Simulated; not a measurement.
# How long does PBE0 take for InHBrCl3?

InHBrCl3 has 6 atoms, and is taken here as neutral and with spin multiplicity 1. A geometry optimisation at the PBE0/def2-SVP level (117 basis functions) needed 1.9 min, on 2 threads of an Intel Xeon at 2.5 GHz (Skylake/Cascade Lake).

Neighbour distances at the start: In–Br 2.59 Å, In–Cl 2.32 Å, Cl–H 1.31 Å. No bond of normal length joins InBrCl2 and HCl, which come within 2.81 Å. Geometry optimisation, run with an electronic-structure code. Settings: def2-SVP (117 functions); core potential. PBE0 took 1.9 min on 2 threads of an Intel Xeon at 2.5 GHz (Skylake/Cascade Lake). Result: energy −4144.16087 hartree, dipole 2.69 D.

Neighbour distances at the start: In–Br 2.59 Å, In–Cl 2.32 Å, Cl–H 1.32 Å. No bond of normal length joins InBrCl2 and HCl, which come within 2.75 Å. Geometry optimisation, computed with an electronic-structure code. Settings: def2-SVP (117 functions); core potential. HF took 38 s on 2 threads of an Arm Neoverse V1. Result: energy −4140.14031 hartree, dipole 3.09 D.

The PBE0 run was launched with `dft run input.yaml --threads 2 --pin off --max-ram 3072MiB --backend cpu --events-out ev --progress --plain --runs-dir out`.

Each time is the wall time of a single run on a shared host, where other jobs can slow it. The program was a development build of December 2026, and later builds may differ in speed. Unless noted, its times include a search for a lower state from other starts. The results hold for the settings shown, and need not be converged.
